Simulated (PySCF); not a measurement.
# What CAM-B3LYP and PBE0 cost for C2H3FLiN

C2H3FLiN has 8 atoms, and is taken here as neutral and with spin multiplicity 1. An NMR calculation at the PBE0/pcSseg-2 level (207 basis functions) finished in 23 s in PySCF, on 1 thread of an Arm Neoverse V1. Every run below took under a minute.

Neighbour distances: C–N 1.16 to 1.41 Å, Li–F 1.60 Å, Li–C 2.15 Å, C–H 1.10 Å. TDDFT calculation with polarisability, run with PySCF 2.14.0 (with in-house routines). Settings: def2-SVPD (119 functions); density fitting. CAM-B3LYP (6 singlets and 2 triplets) took 12 s on 1 thread of an Arm Neoverse V1. Result: lowest singlet excitation 6.16 eV, HOMO–LUMO gap 8.69 eV.

The geometry is the same as above. NMR calculation with field gradients, computed with PySCF 2.14.0 (with in-house routines). Settings: pcSseg-2 (207 functions); density fitting. PBE0 took 23 s on 1 thread of an Arm Neoverse V1. Result: mean C shielding 88.8 ppm, mean H shielding 28.14 ppm, HOMO–LUMO gap 5.85 eV.

Each time is the wall time of a single run on a shared host, where other jobs can slow it. The results hold for the settings shown, and need not be converged.
